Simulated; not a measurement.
# LiBH2SeO2: results and run times by method

LiBH2SeO2 has 7 atoms, and is taken here as neutral and with spin multiplicity 1. A run at the r²SCAN-D4/def2-SVP level (93 basis functions) took 1.9 s, on 1 thread of an Intel Xeon Platinum 8488C (Sapphire Rapids).

Neighbour distances include: Se–O 1.82 Å, B–O 1.28 to 1.46 Å, Li–O 1.68 to 1.98 Å, Li–B 2.20 Å. Single points, computed with an electronic-structure code. Each one ran with 1 thread of an Intel Xeon Platinum 8488C (Sapphire Rapids).

| Method | Basis | Energy (hartree) | Wall time | Notes |
| --- | --- | --- | --- | --- |
| r²SCAN-D4 | def2-SVP (93 functions) | −2585.16140 | 1.9 s | no search from other starts |
| HF | STO-3G (40 functions) | −2554.25438 | 0.32 s |  |

No cost ratio is given, since the runs differ in settings.

The r²SCAN-D4/def2-SVP run was launched with `dft run input.yaml --threads 1 --pin off --max-ram 2610MiB --events-out events.jsonl --progress --plain --runs-dir runs`.

Times are wall-clock times, each measured once on a host shared with other jobs, which makes it rough. The times of the program are those of a development build of December 2026. Unless noted, its times include a search for a lower state from other starts. Results belong to these settings; their convergence is not shown here.
